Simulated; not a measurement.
# Timings for CH8GeSi: revPBE0 and PBE0

CH8GeSi has 11 atoms, and is taken here with a charge of +1 and with spin multiplicity 2. A run at the PBE0/def2-TZVPD level (206 basis functions) needed 12 s, on 2 threads of an Arm Neoverse V2. Every run below took under a minute.

Neighbour distances include: Ge–Si 2.38 Å, Si–C 1.88 Å, Ge–H 1.54 Å, Si–H 1.50 Å. Single point, computed with an electronic-structure code. Settings: def2-TZVPD (206 functions); unrestricted. PBE0 took 12 s on 2 threads of an Arm Neoverse V2. Result: energy −2408.63483 hartree.

Another geometry was used too. Neighbour distances include: Ge–Si 2.38 Å, Si–C 1.88 Å, Ge–H 1.54 Å, Si–H 1.49 Å. Single point, run with an electronic-structure code. Settings: def2-TZVP (164 functions); unrestricted. revPBE0-D3(BJ)-ATM took 4.0 s on 4 threads of an Arm Neoverse V2. Result: energy −2408.88062 hartree.

The PBE0/def2-TZVPD run was launched with `dft run input.yaml --threads 2 --pin off --max-ram 5220MiB --events-out events.jsonl --progress --plain --runs-dir runs`.

Each time is the wall time of a single run on a shared host, where other jobs can slow it. The program was a development build of December 2026, and later builds may differ in speed. Unless noted, its times include a search for a lower state from other starts. Results belong to these settings; their convergence is not shown here.
